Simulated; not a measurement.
# Timings for C7H6Cl2: r²SCAN, CCSD(T) and more

C7H6Cl2 (SMILES C=C1C=CC(Cl)=C1CCl) has 15 atoms, and is taken here as neutral and with spin multiplicity 1. A run at the CCSD(T)/def2-SVP level (164 basis functions) needed 50 s, on 4 threads of an Arm Neoverse V2.

Neighbour distances: C–Cl 1.71 to 1.81 Å, C–C 1.34 to 1.48 Å, C–H 1.09 to 1.10 Å. Single points, run with an electronic-structure code. Hardware for each run: 4 threads of an Arm Neoverse V2.

| Method | Basis | Energy (hartree) | Correlation energy (hartree) | HOMO–LUMO gap (eV) | Dipole (D) | Wall time | Notes |
| --- | --- | --- | --- | --- | --- | --- | --- |
| PBE0 | def2-SVPD (242 functions) | −1189.62869 | – | 4.25 | 2.54 | 8.4 s | also forces |
| MP2 | def2-TZVPP (385 functions) | −1189.12553 | −1.48939 | – | – | 16 s | 17 frozen orbitals |
| CCSD(T) | def2-SVP (164 functions) | −1188.32669 | −1.30221 | – | – | 50 s | 17 frozen orbitals |

No ratio to PBE0/def2-SVPD is drawn for MP2/def2-TZVPP or CCSD(T)/def2-SVP, since the runs differ in settings.

Another geometry was used too. Neighbour distances: C–Cl 1.71 to 1.81 Å, C–C 1.34 to 1.48 Å, C–H 1.07 to 1.09 Å. Single point, computed with an electronic-structure code. Settings: def2-SVP (164 functions); no search from other starts. r²SCAN-D4 took 2.2 s on 4 threads of an Arm Neoverse V2. Result: energy −1190.00689 hartree.

The CCSD(T)/def2-SVP run was launched with `dft run input.yaml --threads 4 --pin off --max-ram 7830MiB --events-out events.jsonl --progress --plain --runs-dir runs`.

Times are wall-clock times, each measured once on a shared host, where other jobs can slow it. The times of the program are those of a development build of December 2026. Unless noted, its times include a search for a lower state from other starts. Results belong to these settings; their convergence is not shown here.
